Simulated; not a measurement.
# The cost of calculations on B31GeP32

The system is a supercell of composition B31GeP32 with a charge of +1 per cell. A run at the HSE06 level (64 atoms, 1×1×1 shifted k mesh) finished in 9.6 s, on one NVIDIA GB200 GPU and 8 threads of an Arm Neoverse V2. Every run below took under ten seconds.

Cell: 64 atoms, edges of 9.040 Å, angles of 90°, 11.54 Å³ per atom. Single point with forces, populations and analysis of states, computed with an electronic-structure code. Settings: plane waves to 420 eV with PAW; a 1×1×1 shifted k mesh; no spin polarisation; symmetry off. HSE06 took 9.6 s on one NVIDIA GB200 GPU and 8 threads of an Arm Neoverse V2. Result: largest force 0.182 eV/Å.

At one k point in this cell, the results of HSE06 may be off.

Starting cell: 64 atoms, edges of 9.040 Å, angles of 90°, 11.54 Å³ per atom. Its atoms' positions may differ from those above. Relaxation of the atoms, run with an electronic-structure code. Further output: populations. Settings: plane waves to 420 eV with PAW; a 1×1×1 shifted k mesh; no spin polarisation; symmetry off. PBEsol took 4.0 s on one NVIDIA GB200 GPU and 8 threads of an Arm Neoverse V2. Result: gap 1.79 eV.

The HSE06 run was launched with `dft run in.yaml --threads 8 --pin off --max-ram 118750MiB --runs-dir r --events-out ev --progress --plain --backend cuda --devices 0, --max-vram 170GiB`.

Times are wall-clock times, each measured once on a shared host, where other jobs can slow it. Other jobs may have used the GPU too. The program was a development build of December 2026, and later builds may differ in speed. Gaps lie between the cell's highest filled and lowest empty level on the k mesh. Results belong to these settings; their convergence is not shown here.
